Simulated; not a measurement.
# Timings for CH7FN2Si: BLYP, CCSD(T) and more

CH7FN2Si (SMILES NC[SiH](N)F) has 12 atoms, and is taken here as neutral and with spin multiplicity 1. A run at the CCSD(T)/def2-TZVPP level (264 basis functions) finished in 2.2 min, on 4 threads of an Intel Xeon Platinum 8259CL (Cascade Lake). Every run below took under five minutes.

Neighbour distances include: Si–F 1.61 Å, Si–N 1.69 Å, Si–C 1.87 Å, C–N 1.46 Å. Single points, run with an electronic-structure code. Hardware for each run: 4 threads of an Intel Xeon Platinum 8259CL (Cascade Lake).

| Method | Basis | Energy (hartree) | Correlation energy (hartree) | HOMO–LUMO gap (eV) | Dipole (D) | Wall time | Notes |
| --- | --- | --- | --- | --- | --- | --- | --- |
| BLYP-D4 | def2-TZVPP (264 functions) | −541.32395 | – | 5.30 | – | 2.3 s |  |
| revPBE-D4 | def2-TZVPP (264 functions) | −541.25768 | – | 5.42 | – | 2.9 s |  |
| B97M-V | def2-TZVPP (264 functions) | −541.25133 | – | 6.05 | – | 7.5 s |  |
| r²SCAN-D4 | def2-TZVPP (264 functions) | −541.22915 | – | 6.29 | 1.40 | 4.6 s | also forces |
| HSE06-D4 | def2-TZVPP (264 functions) | −540.97330 | – | 6.94 | – | 4.0 s |  |
| PBE0-D4 | def2-TZVPP (264 functions) | −540.99278 | – | 7.71 | – | 3.1 s |  |
| r²SCANh-D4 | def2-TZVPP (264 functions) | −541.21552 | – | 7.11 | – | 6.0 s |  |
| B2PLYP | def2-TZVPP (264 functions) | −541.08474 | – | – | – | 7.0 s | 9 frozen orbitals |
| MP2 | def2-QZVPP (508 functions) | −540.51495 | −1.05251 | – | – | 25 s | 9 frozen orbitals |
| RPA@PBE | def2-TZVPP (264 functions) | −540.94863 | −1.56560 | – | – | 6.0 s | 9 frozen orbitals |
| CCSD(T) | def2-TZVPP (264 functions) | −540.48860 | −1.04795 | – | – | 2.2 min | 9 frozen orbitals |

With matching settings and hardware, B2PLYP/def2-TZVPP took about 3.0 times as long as BLYP-D4/def2-TZVPP, RPA@PBE/def2-TZVPP about 2.6 times and CCSD(T)/def2-TZVPP about 57 times. No ratio to BLYP-D4/def2-TZVPP is drawn for r²SCAN-D4/def2-TZVPP or MP2/def2-QZVPP, since the runs differ in settings.

Each time is the wall time of a single run on a host shared with other jobs, which makes it rough. The times of the program are those of a development build of December 2026. Unless noted, its times include a search for a lower state from other starts. Results belong to these settings; their convergence is not shown here.
